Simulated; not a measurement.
# CH5Cl2InO: results and run times by method

CH5Cl2InO (SMILES C[OH+][InH-]([Cl])[Cl]) has 10 atoms, and is taken here as neutral and with spin multiplicity 1. A run at the CCSD(T)/def2-SVP level (115 basis functions) finished in 25 s, on 2 threads of an Intel Xeon Platinum 8259CL (Cascade Lake). Every run below took under a minute.

Neighbour distances include: In–Cl 2.36 to 2.39 Å, In–O 2.31 Å, C–O 1.42 Å, In–H 1.70 Å. Single points, run with an electronic-structure code. Settings: core potential. Each run used 2 threads of an Intel Xeon Platinum 8259CL (Cascade Lake).

| Method | Basis | Energy (hartree) | Correlation energy (hartree) | Wall time | Notes |
| --- | --- | --- | --- | --- | --- |
| MP2 | def2-TZVPP (266 functions) | −1225.13481 | −1.08980 | 14 s | 16 frozen orbitals |
| CCSD(T) | def2-SVP (115 functions) | −1224.35009 | −0.76186 | 25 s | 16 frozen orbitals |

No ratio is drawn from the two times, since the runs differ in settings.

Another geometry was used too. Neighbour distances include: In–Cl 2.30 Å, In–O 2.44 Å, C–O 1.42 Å, In–H 1.69 Å. Single point, run with an electronic-structure code. Settings: def2-SVP (115 functions); no search from other starts; core potential. r²SCAN-D4 took 3.9 s on 2 threads of an Intel Xeon Platinum 8259CL (Cascade Lake). Result: energy −1226.54517 hartree, HOMO–LUMO gap 6.01 eV.

The CCSD(T)/def2-SVP run was launched with `dft run input.yaml --threads 2 --pin off --max-ram 5220MiB --events-out events.jsonl --progress --plain --runs-dir runs`.

Times are wall-clock times, each measured once on a shared host, where other jobs can slow it. The times of the program are those of a development build of December 2026. Unless noted, its times include a search for a lower state from other starts. Results belong to these settings; their convergence is not shown here.
